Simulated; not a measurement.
How long does r²SCAN take for Sr2Pd2In?

The system is a crystal of composition Sr2Pd2In. A run at the r²SCAN level (10 atoms, 4×4×8 k mesh) needed 38 s, on 1 thread of an Intel Xeon 6975P-C (Granite Rapids). Every run below took under five minutes.

Starting cell: 10 atoms, space group P4/mbm, edges of 7.532, 7.532 and 4.616 Å, angles of 90°, 26.19 Å³ per atom. Relaxation of cell and atoms, computed with an electronic-structure code. Settings: plane waves to 420 eV with PAW; a 4×4×8 k mesh; no spin polarisation. PBE took 3.1 min on 1 thread of an Intel Xeon 6975P-C (Granite Rapids). Result: relaxed volume 26.28 Å³/atom, no gap.

Another cell: 10 atoms, space group P4/mbm, edges of 7.747, 7.747 and 4.379 Å, angles of 90°, 26.28 Å³ per atom. Single point with forces and stress, run with an electronic-structure code. Settings: plane waves to 500 eV with PAW; a 4×4×8 k mesh; no spin polarisation. r²SCAN took 38 s on 1 thread of an Intel Xeon 6975P-C (Granite Rapids). Result: no gap, pressure −1.3 GPa, largest force 0.026 eV/Å.

The r²SCAN run was launched with:
    dft run input.yaml --threads 1 --pin off --max-ram 2560MiB --backend cpu --events-out ev --progress --plain --runs-dir out

Times are wall-clock times, each measured once on a shared host, where other jobs can slow it. The times of the program are those of a development build of December 2026. Results belong to these settings; their convergence is not shown here.
